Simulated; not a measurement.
# How long does PBE0 take for CH5F2NSi?

CH5F2NSi (SMILES C[Si](N)(F)F) has 10 atoms, and is taken here as neutral and with spin multiplicity 3, which need not be its ground state. A run at the PBE0/def2-TZVPD level (242 basis functions) took 9.6 s, on 2 threads of an Arm Neoverse V2. Every run below took under ten seconds.

Neighbour distances include: Si–F 1.62 to 1.63 Å, Si–N 1.70 Å, Si–C 1.84 Å, N–H 1.01 to 1.02 Å. Single point, run with an electronic-structure code. Settings: def2-TZVPD (242 functions); unrestricted. PBE0 took 9.6 s on 2 threads of an Arm Neoverse V2. Result: energy −584.72112 hartree.

Another geometry was used too. Neighbour distances include: Si–F 1.60 to 1.61 Å, Si–N 1.70 Å, Si–C 1.88 Å, N–H 1.00 to 1.01 Å. Single point, computed with an electronic-structure code. Settings: def2-SVP (99 functions); unrestricted; no search from other starts. r²SCAN-D4 took 2.7 s on 2 threads of an Arm Neoverse V2. Result: energy −584.47936 hartree.

The PBE0/def2-TZVPD run was launched with `dft run input.yaml --threads 2 --pin off --max-ram 4350MiB --events-out events.jsonl --progress --plain --runs-dir runs`.

Each time is the wall time of a single run on a shared host, where other jobs can slow it. The program was a development build of December 2026, and later builds may differ in speed. Unless noted, its times include a search for a lower state from other starts. Results belong to these settings; their convergence is not shown here.
